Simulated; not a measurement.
What BLYP and CCSD(T) cost for CH5ClO2Si

CH5ClO2Si (SMILES OC(O)([SiH3])Cl) has 10 atoms, and is taken here as neutral and with spin multiplicity 1. A run at the CCSD(T)/def2-TZVPP level (247 basis functions) needed 2.4 min, on 4 threads of an Arm Neoverse V2. Every run below took under five minutes.

Neighbour distances include: C–Cl 1.85 Å, Si–C 1.92 Å, C–O 1.37 Å, Si–H 1.48 Å. Single points, computed with an electronic-structure code. Each one ran with 4 threads of an Arm Neoverse V2.

Method     Basis                       Energy (hartree)  Correlation energy (hartree)  HOMO–LUMO gap (eV)  Dipole (D)  Wall time  Notes
BLYP-D4    def2-TZVPP (247 functions)  −941.31720        –                             5.80                –           1.9 s
revPBE-D4  def2-TZVPP (247 functions)  −941.16988        –                             5.88                –           1.9 s
B97M-V     def2-TZVPP (247 functions)  −941.10705        –                             6.59                –           7.0 s
r²SCAN-D4  def2-TZVPP (247 functions)  −941.19960        –                             6.52                1.60        4.5 s      also forces
HSE06-D4   def2-TZVPP (247 functions)  −940.85305        –                             7.66                –           3.0 s
PBE0-D4    def2-TZVPP (247 functions)  −940.87672        –                             8.45                –           2.7 s
ωB97X-V    def2-TZVPP (247 functions)  −941.17552        –                             13.01               –           7.0 s
PBE-QIDH   def2-TZVPP (247 functions)  −940.67461        –                             –                   –           5.0 s      13 frozen orbitals
MP2        def2-QZVPP (461 functions)  −940.10277        −1.04385                      –                   –           19 s       13 frozen orbitals
RPA@PBE    def2-TZVPP (247 functions)  −940.52035        −1.56045                      –                   –           4.8 s      13 frozen orbitals
CCSD(T)    def2-TZVPP (247 functions)  −940.07478        −1.04643                      –                   –           2.4 min    13 frozen orbitals

At the same numerical settings on the same kind of machine, PBE-QIDH/def2-TZVPP took about 2.6 times as long as BLYP-D4/def2-TZVPP, RPA@PBE/def2-TZVPP about 2.5 times and CCSD(T)/def2-TZVPP about 75 times. No ratio to BLYP-D4/def2-TZVPP is drawn for r²SCAN-D4/def2-TZVPP or MP2/def2-QZVPP, since the runs differ in settings.

The CCSD(T)/def2-TZVPP run was launched with:
    dft run in.yaml --threads 4 --pin off --events-out ev --progress --plain --max-ram 10444MiB

Each time is the wall time of a single run on a shared host, where other jobs can slow it. The times of the program are those of a development build of December 2026. Unless noted, its times include a search for a lower state from other starts. The results hold for the settings shown, and need not be converged.
